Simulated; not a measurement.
What PBE and r²SCAN cost for MnRh2Sn

The system is a crystal of composition MnRh2Sn. A relaxation of cell and atoms at the r²SCAN level (4 atoms, 12×12×12 k mesh) finished in 5.2 min, on 1 thread of an Arm Neoverse V1. Every run below took under ten minutes.

Starting cell: 4 atoms, space group Fm-3m, edges of 4.428 Å, angles of 60°, 15.34 Å³ per atom. Relaxations of cell and atoms, computed with an electronic-structure code. Further output: populations. Settings: a 12×12×12 k mesh; spin-polarised.

Method  Basis        Relaxed volume (Å³/atom)  Gap (eV)  Net moment (μB)  Wall time  Hardware
PBE     PAW, 420 eV  15.58                     none      4.78             3.1 min    1 thread, Arm Neoverse N1
r²SCAN  PAW, 500 eV  15.28                     none      5.02             5.2 min    1 thread, Arm Neoverse V1

No ratio is drawn from the two times, since the runs differ in hardware and settings.

The r²SCAN run was launched with:
    dft run input.yaml --threads 1 --pin off --max-ram 2560MiB --backend cpu --events-out ev --progress --plain --runs-dir out

Each time is the wall time of a single run on a host shared with other jobs, which makes it rough. The times of the program are those of a development build of December 2026. With spin, its times can include a search for a lower state. Some runs may not have reached the lowest state. The results hold for the settings shown, and need not be converged.
